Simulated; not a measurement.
# How long does CCSD(T) take for CH5InSi2?

CH5InSi2 has 9 atoms, and is taken here as neutral and with spin multiplicity 1. A run at the CCSD(T)/def2-SVP level (101 basis functions) finished in 6.3 s, on 2 threads of an Intel Xeon Platinum 8375C (Ice Lake). Every run below took under ten seconds.

Neighbour distances: In–Si 2.81 Å, Si–C 1.75 to 1.84 Å, Si–H 1.50 to 1.52 Å, C–H 1.10 Å. Single points, run with an electronic-structure code. Settings: core potential. Each run used 2 threads of an Intel Xeon Platinum 8375C (Ice Lake).

| Method | Basis | Energy (hartree) | Correlation energy (hartree) | HOMO–LUMO gap (eV) | Dipole (D) | Wall time | Notes |
| --- | --- | --- | --- | --- | --- | --- | --- |
| PBE0 | def2-TZVPD (224 functions) | −809.93557 | – | 3.52 | 2.51 | 7.8 s | also forces |
| MP2 | def2-TZVPP (235 functions) | −808.53265 | −0.68143 | – | – | 7.8 s | 15 frozen orbitals |
| CCSD(T) | def2-SVP (101 functions) | −808.07334 | −0.47546 | – | – | 6.3 s | 15 frozen orbitals |

No ratio to PBE0/def2-TZVPD is drawn for MP2/def2-TZVPP or CCSD(T)/def2-SVP, since the runs differ in settings.

Another geometry was used too. Neighbour distances: In–Si 2.77 Å, Si–C 1.80 to 1.83 Å, Si–H 1.47 to 1.54 Å, C–H 1.08 Å. Single point, run with an electronic-structure code. Settings: def2-SVP (101 functions); no search from other starts; core potential. r²SCAN-D4 took 1.5 s on 2 threads of an Intel Xeon Platinum 8375C (Ice Lake). Result: energy −809.96028 hartree, HOMO–LUMO gap 2.34 eV.

The CCSD(T)/def2-SVP run was launched with `dft run input.yaml --threads 2 --pin off --max-ram 4350MiB --events-out events.jsonl --progress --plain --runs-dir runs`.

Times are wall-clock times, each measured once on a shared host, where other jobs can slow it. The program was a development build of December 2026, and later builds may differ in speed. Unless noted, its times include a search for a lower state from other starts. The results hold for the settings shown, and need not be converged.
